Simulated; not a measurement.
# How long does r²SCAN take for GaSi2H2OCl?

GaSi2H2OCl has 7 atoms, and is taken here as neutral and with spin multiplicity 1. A run at the r²SCAN-D4/def2-SVP level (110 basis functions) finished in 1.6 s, on 2 threads of an Intel Xeon 6975P-C (Granite Rapids). Every run below took under ten seconds.

Neighbour distances include: Ga–Cl 2.17 Å, Ga–Si 2.49 Å, Ga–O 2.20 Å, Si–O 1.52 Å. Single points, computed with an electronic-structure code. Each one ran with 2 threads of an Intel Xeon 6975P-C (Granite Rapids).
- r²SCAN-D4 (def2-SVP, 110 functions; no search from other starts): 1.6 s; energy −3039.73599 hartree, HOMO–LUMO gap 1.77 eV
- HF (STO-3G, 52 functions): 0.40 s; energy −3001.63554 hartree

No ratio is drawn from the two times, since the runs differ in settings.

The r²SCAN-D4/def2-SVP run was launched with `dft run input.yaml --threads 2 --pin off --max-ram 4350MiB --events-out events.jsonl --progress --plain --runs-dir runs`.

Each time is the wall time of a single run on a shared host, where other jobs can slow it. The times of the program are those of a development build of December 2026. Unless noted, its times include a search for a lower state from other starts. Results belong to these settings; their convergence is not shown here.
